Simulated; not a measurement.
What PBE and PBE0 cost for Hg3H12Se3

Hg3H12Se3 has 18 atoms, and is taken here with a charge of +1 and with spin multiplicity 2. A run at the PBE0-D4/def2-SVP level (252 basis functions) finished in 14 s, on 4 threads of an AMD EPYC 9R45 (Zen 5).

Neighbour distances: Hg–H 1.67 Å, Se–H 1.48 Å. No bond of normal length joins its 6 pieces, which come within 3.46 Å. Single points, run with an electronic-structure code. Settings: def2-SVP (252 functions); unrestricted; no search from other starts; core potential. Hardware for each run: 4 threads of an AMD EPYC 9R45 (Zen 5).

Method      Energy (hartree)  Wall time  Notes
PBE-D4      −7670.03073       5.5 s      started from an earlier run
PBE0-D4     −7670.13194       14 s
r²SCANh-D4  −7671.10887       21 s       started from an earlier run

No ratio to PBE-D4 is drawn for PBE0-D4 or r²SCANh-D4, because of different settings or a start from an earlier run.

The PBE0-D4 run was launched with:
    dft run in.yaml --threads 4 --pin off --events-out ev --progress --plain --max-ram 4787MiB

Times are wall-clock times, each measured once on a host shared with other jobs, which makes it rough. The program was a development build of December 2026, and later builds may differ in speed. Results belong to these settings; their convergence is not shown here.
